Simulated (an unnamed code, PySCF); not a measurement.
How long does PBE0 take for C3H9GeNSi?

C3H9GeNSi (SMILES CC#C[SiH2][NH][GeH3]) has 15 atoms, and is taken here as neutral and with spin multiplicity 1. A TDDFT calculation at the PBE0/def2-SVPD level (214 basis functions) finished in 34 s in PySCF, on 1 thread of an Arm Neoverse V2.

Neighbour distances include: Ge–N 1.81 Å, Si–N 1.74 Å, Si–C 1.85 Å, C–C 1.21 to 1.45 Å. Single points, computed with the unnamed code. Each run used 4 threads of an Arm Neoverse V1.

Method     Basis                     Energy (hartree)  Notes
r²SCAN-D4  def2-SVP (151 functions)  −2540.33354       no search from other starts
HF         STO-3G (56 functions)     −2508.55000

Another geometry was used too. Neighbour distances include: Ge–N 1.81 Å, Si–N 1.74 Å, Si–C 1.85 Å, C–C 1.20 to 1.45 Å. TDDFT calculation with polarisability and fields on a grid, computed with PySCF 2.14.0 (with in-house routines). Settings: def2-SVPD (214 functions); density fitting. PBE0 (6 singlets and 2 triplets) took 34 s on 1 thread of an Arm Neoverse V2. Result: lowest singlet excitation 5.66 eV, HOMO–LUMO gap 6.96 eV.

The r²SCAN-D4/def2-SVP run was launched with:
    dft run input.yaml --threads 4 --pin off --max-ram 7830MiB --events-out events.jsonl --progress --plain --runs-dir runs

Times are wall-clock times, each measured once on a shared host, where other jobs can slow it. The unnamed code was a development build of December 2026. The results hold for the settings shown, and need not be converged.
